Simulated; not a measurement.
# How long does r²SCAN take for C3H3Mg?

C3H3Mg has 7 atoms, and is taken here with a charge of −1 and with spin multiplicity 1. A run at the r²SCAN-D4/def2-SVPD level (105 basis functions) needed 2.9 s, on 2 threads of an Intel Xeon at 2.5 GHz (Skylake/Cascade Lake). Every run below took under ten seconds.

Neighbour distances: Mg–C 2.02 Å, C–C 1.32 to 1.59 Å, C–H 1.10 Å. No bond of normal length joins C3H2Mg and H, which come within 2.16 Å. Single points, run with an electronic-structure code. Each run used 2 threads of an Intel Xeon at 2.5 GHz (Skylake/Cascade Lake).
- r²SCAN-D4 (def2-SVPD, 105 functions; no search from other starts): 2.9 s; energy −315.78588 hartree, HOMO–LUMO gap 1.13 eV
- HF (STO-3G, 27 functions): 0.29 s; energy −310.60503 hartree

No cost ratio is given, since the runs differ in settings. The highest filled level lies above zero in at least one run, where the extra charge is then held only by the finite basis.

The r²SCAN-D4/def2-SVPD run was launched with `dft run input.yaml --threads 2 --pin off --max-ram 4350MiB --events-out events.jsonl --progress --plain --runs-dir runs`.

Times are wall-clock times, each measured once on a host shared with other jobs, which makes it rough. The program was a development build of December 2026, and later builds may differ in speed. Unless noted, its times include a search for a lower state from other starts. The results hold for the settings shown, and need not be converged.
